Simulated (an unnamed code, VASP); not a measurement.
# Cs2YbCl4 at 2 levels of theory: results, times and hardware

The system is a periodic cell of composition Cs2YbCl4. A relaxation of the atoms at the r²SCAN level (28 atoms, 2×2×2 shifted k mesh) needed 4.4 min in the unnamed code, on 8 threads of an Arm Neoverse N1.

Starting cell: 28 atoms, space group P1, edges of 9.460, 10.752 and 10.752 Å, angles of 90°, 106.5° and 106.5°, 35.76 Å³ per atom. Relaxation of the atoms, computed with the unnamed code. Settings: plane waves to 500 eV with PAW; a 2×2×2 shifted k mesh; no spin polarisation. r²SCAN took 4.4 min on 8 threads of an Arm Neoverse N1. Result: gap 1.18 eV.

Another cell: 28 atoms, space group I4/mmm, edges of 9.569, 10.951 and 10.951 Å, angles of 90°, 106.6° and 106.6°, 37.48 Å³ per atom. Single point with forces, stress and fields on a grid, run with VASP 6.6.1. Settings: plane waves to 600 eV with PAW (Cl, Cs_sv, Yb); a 2×2×2 k mesh; no spin polarisation; PBE+U (U = 6 eV on Yb). Result: gap 2.29 eV, pressure −0.2 GPa, largest force 0.040 eV/Å.

A busy host probably lengthened the run of PBE+U.

The r²SCAN run was launched with `dft run input.yaml --threads 8 --pin off --max-ram 16384MiB --backend cpu --events-out ev --progress --plain --runs-dir out`.

Each time is the wall time of a single run on a host shared with other jobs, which makes it rough. The times of the unnamed code are those of a development build of December 2026. Gaps are read on the k mesh, which can miss the band edges. The results hold for the settings shown, and need not be converged.
